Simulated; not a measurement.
# NiAl23N24 at 2 levels of theory: results, times and hardware

The system is a supercell of composition NiAl23N24 with a charge of −1 per cell. A run at the r²SCAN level (48 atoms, 3×4×2 k mesh) took 3.3 min, on 4 threads of an Intel Xeon 6975P-C (Granite Rapids).

Cell: 48 atoms, edges of 9.339, 6.226 and 9.962 Å, angles of 90°, 90° and 120°, 10.45 Å³ per atom. Single points with forces, stress, populations and field gradients, computed with an electronic-structure code. Settings: a 3×4×2 k mesh; spin-polarised. Each one ran with 4 threads of an Intel Xeon 6975P-C (Granite Rapids).

| Method | Basis | Gap (eV) | Largest force (eV/Å) | Net moment (μB) | Wall time | Notes |
| --- | --- | --- | --- | --- | --- | --- |
| PBE+U | PAW, 420 eV | 2.73 | 0.310 | 2.00 | 3.8 min | U = 6 eV on Ni; also fields on a grid |
| r²SCAN | PAW, 500 eV | 1.33 | 0.156 | 2.00 | 3.3 min |  |

No cost ratio is given, since the runs differ in settings.

The r²SCAN run was launched with `dft run input.yaml --threads 4 --pin off --max-ram 10240MiB --backend cpu --events-out ev --progress --plain --runs-dir out`.

Each time is the wall time of a single run on a shared host, where other jobs can slow it. The times of the program are those of a development build of December 2026. With spin, its times can include a search for a lower state. Gaps lie between the cell's highest filled and lowest empty level on the k mesh. Results belong to these settings; their convergence is not shown here.
